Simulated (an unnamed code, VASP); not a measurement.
ScIn3N4: results and run times by method

The system is a crystal of composition ScIn3N4. A run at the HSE06 level (8 atoms, 4×4×2 k mesh) took 77 s in the unnamed code, on 4 threads of an Intel Xeon Platinum 8488C (Sapphire Rapids).

Cell: 8 atoms, space group Pm, edges of 5.639, 3.543 and 6.119 Å, angles of 90°, 15.28 Å³ per atom. Single points with forces, stress and bands on a path, computed with the unnamed code. Settings: no spin polarisation. Each run used 4 threads of an Intel Xeon Platinum 8488C (Sapphire Rapids).

Method  Basis        k mesh  Gap (eV)  Pressure (GPa)  Largest force (eV/Å)  Wall time  Notes
PBE     PAW, 420 eV  4×8×4   0.75      3.3             0.149                 8.8 s      also fields on a grid
r²SCAN  PAW, 500 eV  4×8×4   1.04      0.0             0.002                 13 s       also fields on a grid
HSE06   PAW, 420 eV  4×4×2   1.69      −1.1            0.051                 77 s
PBE0    PAW, 420 eV  4×4×2   2.36      −1.3            0.055                 82 s

No ratio to PBE is drawn for r²SCAN, HSE06 or PBE0, since the runs differ in settings.

The cell is the same as above. Single points with forces and stress, computed with VASP 6.6.1. Settings: no spin polarisation. Each one ran with 1 MPI rank on an AMD EPYC (Zen 5).

Method  Basis                         k mesh  Gap (eV)  Pressure (GPa)  Largest force (eV/Å)  Notes
PBE     PAW (In_d, N, Sc_sv), 600 eV  4×8×4   0.74      3.6             0.117
r²SCAN  PAW (In_d, N, Sc_sv), 660 eV  4×8×4   1.06      0.7             0.050
PBE0    PAW (In_d, N, Sc_sv), 520 eV  4×4×2   2.38      −0.9            0.091                 also fields on a grid

Starting cell: 8 atoms, space group Pm, edges of 5.699, 3.568 and 6.164 Å, angles of 90°, 15.67 Å³ per atom. Relaxation of cell and atoms, computed with the unnamed code. Further output: fields on a grid. Settings: plane waves to 500 eV with PAW; a 4×6×4 k mesh; no spin polarisation. r²SCAN took 66 s on 4 threads of an Arm Neoverse V2. Result: relaxed volume 15.28 Å³/atom, gap 1.04 eV.

The HSE06 run was launched with:
    dft run input.yaml --threads 4 --pin off --max-ram 6451MiB --backend cpu --events-out ev --progress --plain --runs-dir out

Each time is the wall time of a single run on a shared host, where other jobs can slow it. The unnamed code was a development build of December 2026, and later builds may differ in speed. Gaps are read on the k mesh, which can miss the band edges. The results hold for the settings shown, and need not be converged.
